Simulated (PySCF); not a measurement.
C3H3EuN4: results and run times by method

C3H3EuN4 has 11 atoms, and is taken here as neutral and with spin multiplicity 1. A run at the CAM-B3LYP level (146 basis functions) took 24 s in PySCF, on 4 threads of an Intel Xeon at 2.5 GHz (Skylake/Cascade Lake), building on an earlier run.

Neighbour distances: Eu–N 2.48 Å, Eu–C 2.41 Å, C–N 1.17 Å, N–H 1.02 Å. Single points with forces, computed with PySCF 2.14.0. Settings: Eu lcecp-1-SVP with ECP52, C def2-SVP, N def2-SVP, H def2-SVP (146 functions); density fitting; 6 f electrons in the core, outside the multiplicity; started from an earlier run. Hardware for each run: 4 threads of an Intel Xeon at 2.5 GHz (Skylake/Cascade Lake).

Method     Energy (hartree)  HOMO–LUMO gap (eV)  Dipole (D)  Wall time
BLYP       −370.12025        4.30                3.58        17 s
CAM-B3LYP  −370.03462        9.31                3.48        24 s

No ratio is drawn from the two times, because of a start from an earlier run.

The CAM-B3LYP run was launched with:
    OMP_NUM_THREADS=4 python run.py

Each time is the wall time of a single run on a shared host, where other jobs can slow it. Results belong to these settings; their convergence is not shown here.
